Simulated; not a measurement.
# How long does r²SCAN take for AlSi2H4O?

AlSi2H4O has 8 atoms, and is taken here as neutral and with spin multiplicity 2. A run at the r²SCAN-D4/def2-SVP level (88 basis functions) needed 3.9 s, on 2 threads of an Intel Xeon Platinum 8259CL (Cascade Lake).

Neighbour distances: Al–Si 2.45 Å, Si–O 1.65 Å, Si–H 1.47 Å, Al–H 1.58 Å. Single points, run with an electronic-structure code. Settings: unrestricted. Each one ran with 2 threads of an Intel Xeon Platinum 8259CL (Cascade Lake).
- r²SCAN-D4 (def2-SVP, 88 functions; no search from other starts): 3.9 s; energy −898.54637 hartree
- HF (STO-3G, 36 functions): 0.55 s; energy −886.29237 hartree

No ratio is drawn from the two times, since the runs differ in settings. ⟨S²⟩ of the unrestricted determinant reaches 1.15, against 0.75 for a pure spin state.

The r²SCAN-D4/def2-SVP run was launched with `dft run input.yaml --threads 2 --pin off --max-ram 4350MiB --events-out events.jsonl --progress --plain --runs-dir runs`.

Times are wall-clock times, each measured once on a shared host, where other jobs can slow it. The times of the program are those of a development build of December 2026. Unless noted, its times include a search for a lower state from other starts. The results hold for the settings shown, and need not be converged.
